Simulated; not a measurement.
# NHO2F at 6 levels of theory: results, times and hardware

NHO2F (SMILES N#[O+].OF) has 5 atoms, and is taken here with a charge of +1 and with spin multiplicity 1. A run at the B3LYP/cc-pVTZ level (134 basis functions) needed 4.2 s, on 1 thread of an Intel Xeon at 2.5 GHz (Skylake/Cascade Lake). Every run below took under a minute.

Neighbour distances: O–F 1.38 Å, N–O 1.07 Å, O–H 0.98 Å. No bond of normal length joins HOF and NO, which come within 2.05 Å. Single points, run with an electronic-structure code. Settings: cc-pVTZ (134 functions). Each run used 1 thread of an Intel Xeon at 2.5 GHz (Skylake/Cascade Lake).
- PBE: 5.1 s; energy −304.93262 hartree
- SVWN5: 2.7 s; energy −303.09871 hartree
- B97M-V: 11 s; energy −305.12899 hartree
- B3LYP: 4.2 s; energy −305.21538 hartree
- ωB97M-V: 9.6 s; energy −305.14444 hartree
- ωB97X-V: 9.6 s; energy −305.11387 hartree

No ratio to PBE is drawn for the higher levels, because of searches for a lower state.

The B3LYP run was launched with `dft run job.yaml --threads 1 --pin off --max-ram 2610MiB --events-out events.jsonl --progress --plain --runs-dir runs`.

Times are wall-clock times, each measured once on a host shared with other jobs, which makes it rough. The times of the program are those of a development build of December 2026. Unless noted, its times include a search for a lower state from other starts. The results hold for the settings shown, and need not be converged.
